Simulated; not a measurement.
# The cost of calculations on GaAlNH

GaAlNH has 4 atoms, and is taken here with a charge of +1 and with spin multiplicity 2. A run at the CCSDT(Q)/cc-pVDZ level (64 basis functions) needed 76 s, on 1 thread of an Arm Neoverse V2.

Neighbour distances: Ga–N 1.83 Å, Al–N 1.66 Å, Al–H 1.57 Å. Single points, run with an electronic-structure code. Settings: cc-pVDZ (64 functions). Hardware for each run: 1 thread of an Arm Neoverse V2.

| Method | Energy (hartree) | Correlation energy (hartree) | Wall time | Notes |
| --- | --- | --- | --- | --- |
| PBE | −2221.80021 | – | 4.8 s | unrestricted |
| r²SCAN | −2222.21940 | – | 16 s | unrestricted; also forces |
| HF | −2219.89161 | – | 4.0 s | unrestricted |
| B3LYP | −2222.36203 | – | 8.5 s | unrestricted |
| HSE06 | −2221.84860 | – | 8.0 s | unrestricted |
| ωB97M-V | −2222.15940 | – | 18 s | unrestricted; also forces |
| B2PLYP | −2221.71482 | – | 5.5 s | 20 frozen orbitals; unrestricted |
| MP2 | −2220.14387 | −0.25226 | 12 s | 20 frozen orbitals; unrestricted; also forces |
| RPA@PBE | −2220.27349 | −0.42551 | 11 s | 20 frozen orbitals; unrestricted |
| MRCISD+Q(9,9) | −2220.16551 | – | 16 s | frozen core; restricted open-shell |
| CCSD(T) | −2220.16701 | −0.27540 | 32 s | 20 frozen orbitals; unrestricted; also forces |
| CCSDT(Q) | −2220.16952 | −0.27790 | 76 s | 20 frozen orbitals; unrestricted |

No ratio to PBE is drawn for the higher levels, because of different settings or searches for a lower state. CCSDT(Q) lies 2.51 millihartree below CCSD(T).

The CCSDT(Q) run was launched with `dft run in.yaml --threads 1 --pin off --events-out ev --progress --plain --max-ram 2393MiB`.

Times are wall-clock times, each measured once on a host shared with other jobs, which makes it rough. The times of the program are those of a development build of December 2026. Unless noted, its times include a search for a lower state from other starts. The results hold for the settings shown, and need not be converged.
